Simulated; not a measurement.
# The cost of calculations on BSiNH4F

BSiNH4F (SMILES B=[NH+][SiH2]F) has 8 atoms, and is taken here with a charge of +1 and with spin multiplicity 1. A run at the CCSD(T)/def2-TZVP level (154 basis functions) took 23 s, on 2 threads of an Arm Neoverse V2. Every run below took under a minute.

Neighbour distances include: Si–F 1.59 Å, Si–N 1.90 Å, B–N 1.29 Å, Si–H 1.45 Å. Single points, run with an electronic-structure code. Each one ran with 2 threads of an Arm Neoverse V2.

| Method | Basis | Energy (hartree) | HOMO–LUMO gap (eV) | Wall time | Notes |
| --- | --- | --- | --- | --- | --- |
| r²SCAN-D4 | def2-SVP (80 functions) | −470.77289 | 5.53 | 1.3 s | no search from other starts |
| HF | STO-3G (28 functions) | −463.93772 | – | 0.10 s |  |

No cost ratio is given, since the runs differ in settings.

Another geometry was used too. Neighbour distances include: Si–F 1.61 Å, Si–N 1.86 Å, B–N 1.31 Å, Si–H 1.46 Å. Single point, computed with an electronic-structure code. Settings: def2-TZVP (154 functions). CCSD(T) (8 frozen orbitals) took 23 s on 2 threads of an Arm Neoverse V2. Result: energy −470.44854 hartree, correlation energy −0.68427 hartree.

The CCSD(T)/def2-TZVP run was launched with `dft run input.yaml --threads 2 --pin off --max-ram 4350MiB --events-out events.jsonl --progress --plain --runs-dir runs`.

Each time is the wall time of a single run on a host shared with other jobs, which makes it rough. The program was a development build of December 2026, and later builds may differ in speed. Unless noted, its times include a search for a lower state from other starts. The results hold for the settings shown, and need not be converged.
